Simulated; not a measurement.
# The cost of calculations on Sb2TeO2

The system is a crystal of composition Sb2TeO2. A run at the r²SCAN level (10 atoms, 6×4×6 k mesh) finished in 1.7 min, on 1 thread of an Intel Xeon at 2.7 GHz.

Cell: 10 atoms, space group Pmn2_1, edges of 4.081, 13.040 and 4.123 Å, angles of 90°, 21.94 Å³ per atom. Single points with forces and stress, run with an electronic-structure code. Settings: a 6×4×6 k mesh; no spin polarisation. Hardware for each run: 1 thread of an Intel Xeon at 2.7 GHz.
- PBE (plane waves to 420 eV with PAW; also bands on a path, DOS, Bader charges, populations and fields on a grid): 8.2 min; gap 0.58 eV, pressure 0.0 GPa, largest force 0.009 eV/Å
- r²SCAN (plane waves to 500 eV with PAW): 1.7 min; gap 0.75 eV, pressure −2.4 GPa, largest force 0.500 eV/Å

No cost ratio is given, since the runs differ in settings.

The r²SCAN run was launched with `dft run input.yaml --threads 1 --pin off --max-ram 2560MiB --backend cpu --events-out ev --progress --plain --runs-dir out`.

Each time is the wall time of a single run on a host shared with other jobs, which makes it rough. The program was a development build of December 2026, and later builds may differ in speed. Gaps are read on the k mesh, which can miss the band edges. Results belong to these settings; their convergence is not shown here.
